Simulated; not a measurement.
Timings for C3H4FInO: BLYP, CCSD(T) and more

C3H4FInO (SMILES C#C[O][In]([CH3])[F]) has 10 atoms, and is taken here as neutral and with spin multiplicity 1. A run at the CCSD(T)/def2-TZVPP level (261 basis functions) finished in 7.7 min, on 4 threads of an Arm Neoverse V1.

Neighbour distances include: In–F 1.94 Å, In–O 2.02 Å, In–C 2.11 Å, C–O 1.28 Å. Single points, run with an electronic-structure code. Settings: core potential. Each run used 4 threads of an Arm Neoverse V1.

Method        Basis                       Energy (hartree)  Correlation energy (hartree)  HOMO–LUMO gap (eV)  Dipole (D)  Wall time  Notes
BLYP-D4       def2-TZVPP (261 functions)  −481.92870        –                             2.33                –           3.0 s
revPBE-D4     def2-TZVPP (261 functions)  −481.99718        –                             2.48                –           2.6 s
B97M-V        def2-TZVPP (261 functions)  −481.96112        –                             2.70                –           12 s
r²SCAN-D4     def2-TZVPP (261 functions)  −481.94096        –                             2.86                5.45        6.5 s      also forces
CAM-B3LYP-D4  def2-TZVPP (261 functions)  −481.88966        –                             6.78                –           4.5 s
HSE06-D4      def2-TZVPP (261 functions)  −481.68368        –                             3.74                –           4.2 s
PBE0-D4       def2-TZVPP (261 functions)  −481.69928        –                             4.51                –           3.8 s
PBE-QIDH      def2-TZVPP (261 functions)  −481.44705        –                             –                   –           8.0 s      9 frozen orbitals
MP2           def2-QZVPP (487 functions)  −481.05415        −1.50551                      –                   –           26 s       9 frozen orbitals
RPA@PBE       def2-TZVPP (261 functions)  −481.33295        −1.88474                      –                   –           10 s       9 frozen orbitals
CCSD(T)       def2-TZVPP (261 functions)  −480.83380        −1.30060                      –                   –           7.7 min    9 frozen orbitals

On like hardware and at like settings, PBE-QIDH/def2-TZVPP took about 2.7 times as long as BLYP-D4/def2-TZVPP, RPA@PBE/def2-TZVPP about 3.4 times and CCSD(T)/def2-TZVPP about 160 times. No ratio to BLYP-D4/def2-TZVPP is drawn for r²SCAN-D4/def2-TZVPP or MP2/def2-QZVPP, since the runs differ in settings.

The CCSD(T)/def2-TZVPP run was launched with:
    dft run in.yaml --threads 4 --pin off --events-out ev --progress --plain --max-ram 10444MiB

Each time is the wall time of a single run on a shared host, where other jobs can slow it. The times of the program are those of a development build of December 2026. Unless noted, its times include a search for a lower state from other starts. The results hold for the settings shown, and need not be converged.
